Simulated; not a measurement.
# The cost of calculations on C4H8GeN2

C4H8GeN2 (SMILES Cn1cn[c]([GeH3])c1) has 15 atoms, and is taken here as neutral and with spin multiplicity 1. A run at the r²SCAN-D4/def2-SVP level (156 basis functions) needed 4.5 s, on 2 threads of an Arm Neoverse V2. Every run below took under ten seconds.

Neighbour distances include: Ge–C 1.92 Å, C–N 1.30 to 1.43 Å, C–C 1.37 Å, Ge–H 1.49 to 1.50 Å. Single points, run with an electronic-structure code. Each one ran with 2 threads of an Arm Neoverse V2.
- r²SCAN-D4 (def2-SVP, 156 functions; no search from other starts): 4.5 s; energy −2343.11259 hartree, HOMO–LUMO gap 5.56 eV
- HF (STO-3G, 56 functions): 0.42 s; energy −2313.51809 hartree

No cost ratio is given, since the runs differ in settings.

The r²SCAN-D4/def2-SVP run was launched with `dft run input.yaml --threads 2 --pin off --max-ram 5220MiB --events-out events.jsonl --progress --plain --runs-dir runs`.

Times are wall-clock times, each measured once on a shared host, where other jobs can slow it. The times of the program are those of a development build of December 2026. Unless noted, its times include a search for a lower state from other starts. The results hold for the settings shown, and need not be converged.
